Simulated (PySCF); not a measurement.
What BP86 and PBE0 cost for C8H9N

C8H9N (SMILES [H]N=CC=CC=C(C)C#C) has 18 atoms, and is taken here as neutral and with spin multiplicity 1. A TDDFT calculation at the PBE0/def2-SVPD level (252 basis functions) finished in 48 s in PySCF, on 1 thread of an Arm Neoverse V2. Every run below took under a minute.

Neighbour distances: C–N 1.27 Å, C–C 1.20 to 1.50 Å, N–H 1.02 Å, C–H 1.05 to 1.09 Å. TDDFT calculations with polarisability, run with PySCF 2.14.0 (with in-house routines). Settings: density fitting.

Method  Basis                      Lowest singlet excitation (eV)  HOMO–LUMO gap (eV)  Wall time  Hardware                   Notes
BP86    def2-SVP (171 functions)   3.00                            2.79                42 s       1 thread, Arm Neoverse V2  1 singlet and 5 triplets
OPBE    STO-3G (54 functions)      2.89                            2.62                10 s       1 thread, Arm Neoverse V1  3 singlets
PBE0    def2-SVPD (252 functions)  4.00                            4.45                48 s       1 thread, Arm Neoverse V2  6 singlets and 2 triplets

No ratio to BP86/def2-SVP is drawn for PBE0/def2-SVPD, since the runs differ in settings.

Each time is the wall time of a single run on a shared host, where other jobs can slow it. The results hold for the settings shown, and need not be converged.
